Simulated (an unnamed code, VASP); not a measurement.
What r²SCAN cost for RhSbSe3

The system is a crystal of composition RhSbSe3. A relaxation of cell and atoms at the r²SCAN+rVV10 level (5 atoms, 8×8×8 k mesh) finished in 4.1 min in the unnamed code, on 2 threads of an Arm Neoverse V1.

Starting cell: 5 atoms, space group R3m, edges of 8.666 Å, angles of 25.7°, 21.54 Å³ per atom. Relaxation of cell and atoms, run with the unnamed code. Settings: plane waves to 500 eV with PAW; an 8×8×8 k mesh; no spin polarisation. r²SCAN+rVV10 took 4.1 min on 2 threads of an Arm Neoverse V1. Result: relaxed volume 22.21 Å³/atom, no gap.

Starting cell: 5 atoms, space group R3m, edges of 5.030 Å, angles of 89.8°, 25.46 Å³ per atom. Relaxation of cell and atoms, computed with VASP 6.6.1. Settings: plane waves to 500 eV with PAW (Rh_pv, Sb, Se); a 4×4×4 k mesh; no spin polarisation; PBEsol. Result: relaxed volume 24.26 Å³/atom, no gap.

The r²SCAN+rVV10 run was launched with:
    dft run input.yaml --threads 2 --pin off --max-ram 2211MiB --backend cpu --events-out ev --progress --plain --runs-dir out

Each time is the wall time of a single run on a host shared with other jobs, which makes it rough. The unnamed code was a development build of December 2026, and later builds may differ in speed. The results hold for the settings shown, and need not be converged.
